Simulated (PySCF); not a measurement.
Timings for CH5N: PBE, MP2 and more

CH5N (SMILES C[NH2+]) has 7 atoms, and is taken here with a charge of +1 and with spin multiplicity 4, which need not be its ground state. A run at the MP2/STO-3G level (15 basis functions) needed 0.60 s in PySCF, on 1 thread of an Arm Neoverse V2. Every run below took under ten seconds.

Neighbour distances: C–N 1.37 Å, N–H 1.02 Å, C–H 1.10 to 1.12 Å. Single points, run with PySCF 2.14.0. Settings: STO-3G (15 functions); unrestricted. Each run used 1 thread of an Arm Neoverse V2.

Method  Energy (hartree)  Correlation energy (hartree)  Wall time  Notes
PBE     −93.67274         –                             4.2 s
SVWN5   −92.93591         –                             2.5 s
r²SCAN  −93.74454         –                             7.2 s
B3LYP   −93.78326         –                             5.4 s
M06-2X  −93.74740         –                             7.8 s
PBE0    −93.67873         –                             4.5 s
B2PLYP  −93.60533         –                             5.1 s      2 frozen orbitals
MP2     −93.25872         −0.09060                      0.60 s     2 frozen orbitals

With matching settings and hardware, r²SCAN took about 1.7 times as long as PBE, PBE0 about 1.1 times and B2PLYP about 1.2 times. No ratio to PBE is drawn for MP2, because of a very short run.

The MP2 run was launched with:
    OMP_NUM_THREADS=1 python job.py

Times are wall-clock times, each measured once on a shared host, where other jobs can slow it. The results hold for the settings shown, and need not be converged.
